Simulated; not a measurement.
# What r²SCAN and CCSD(T) cost for COSSe

COSSe (SMILES O=C=[Se]=S) has 4 atoms, and is taken here as neutral and with spin multiplicity 1. A run at the CCSD(T)/def2-TZVPP level (152 basis functions) needed 2.0 min, on 1 thread of an Intel Xeon at 2.5 GHz (Skylake/Cascade Lake). Every run below took under five minutes.

Neighbour distances: Se–S 2.15 Å, C–Se 1.85 Å, C–O 1.15 Å. Single points, run with an electronic-structure code. Hardware for each run: 1 thread of an Intel Xeon at 2.5 GHz (Skylake/Cascade Lake).

| Method | Basis | Energy (hartree) | Correlation energy (hartree) | HOMO–LUMO gap (eV) | Dipole (D) | Wall time | Notes |
| --- | --- | --- | --- | --- | --- | --- | --- |
| PBE0 | def2-TZVPD (180 functions) | −2912.53751 | – | 2.93 | 3.36 | 18 s | also forces |
| CCSD(T) | def2-TZVPP (152 functions) | −2910.96502 | −0.86381 | – | – | 2.0 min | 16 frozen orbitals |

No ratio is drawn from the two times, since the runs differ in settings.

Another geometry was used too. Neighbour distances: Se–S 2.05 Å, C–Se 1.78 Å, C–O 1.16 Å. Single point, computed with an electronic-structure code. Settings: def2-SVP (78 functions); no search from other starts. r²SCAN-D4 took 3.6 s on 1 thread of an Intel Xeon at 2.5 GHz (Skylake/Cascade Lake). Result: energy −2912.42072 hartree.

The CCSD(T)/def2-TZVPP run was launched with `dft run input.yaml --threads 1 --pin off --max-ram 2610MiB --events-out events.jsonl --progress --plain --runs-dir runs`.

Each time is the wall time of a single run on a host shared with other jobs, which makes it rough. The program was a development build of December 2026, and later builds may differ in speed. Unless noted, its times include a search for a lower state from other starts. Results belong to these settings; their convergence is not shown here.
